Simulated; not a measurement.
# Timings for MgGeSiH4: HF and r²SCAN

MgGeSiH4 has 7 atoms, and is taken here as neutral and with spin multiplicity 1. A run at the r²SCAN-D4/def2-SVP level (88 basis functions) took 2.5 s, on 1 thread of an Arm Neoverse V2. Every run below took under ten seconds.

Neighbour distances: Ge–Si 2.32 Å, Mg–Ge 2.55 Å, Mg–Si 2.66 Å, Mg–H 1.69 Å. No bond of normal length joins MgGeSiH, H, H and H, which come within 0.82 Å. Single points, computed with an electronic-structure code. Each one ran with 1 thread of an Arm Neoverse V2.

| Method | Basis | Energy (hartree) | Wall time | Notes |
| --- | --- | --- | --- | --- |
| r²SCAN-D4 | def2-SVP (88 functions) | −2568.36605 | 2.5 s | no search from other starts |
| HF | STO-3G (40 functions) | −2536.54912 | 0.22 s |  |

No ratio is drawn from the two times, since the runs differ in settings.

The r²SCAN-D4/def2-SVP run was launched with `dft run input.yaml --threads 1 --pin off --max-ram 2610MiB --events-out events.jsonl --progress --plain --runs-dir runs`.

Each time is the wall time of a single run on a shared host, where other jobs can slow it. The times of the program are those of a development build of December 2026. Unless noted, its times include a search for a lower state from other starts. Results belong to these settings; their convergence is not shown here.
